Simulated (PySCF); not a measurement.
# What PBE0 and B3LYP cost for C4H14BPSi

C4H14BPSi (SMILES BP[SiH2]C(C)(C)C) has 21 atoms, and is taken here as neutral and with spin multiplicity 1. An NMR calculation at the B3LYP/pcSseg-1 level (203 basis functions) finished in 72 s in PySCF, on 1 thread of an Intel Xeon at 2.7 GHz.

Neighbour distances include: Si–P 2.25 Å, B–P 1.85 Å, Si–C 1.90 Å, C–C 1.53 Å. NMR calculations, run with PySCF 2.14.0 (with in-house routines). Settings: pcSseg-1 (203 functions); density fitting. Each run used 1 thread of an Intel Xeon at 2.7 GHz.
- B3LYP: 72 s; mean C shielding 152.8 ppm, mean H shielding 28.67 ppm, HOMO–LUMO gap 5.23 eV
- PBE0 (continuum solvent, chloroform): 60 s; mean C shielding 159.2 ppm, mean H shielding 28.46 ppm, HOMO–LUMO gap 5.60 eV

No ratio is drawn from the two times, since the runs differ in settings.

Times are wall-clock times, each measured once on a host shared with other jobs, which makes it rough. Results belong to these settings; their convergence is not shown here.
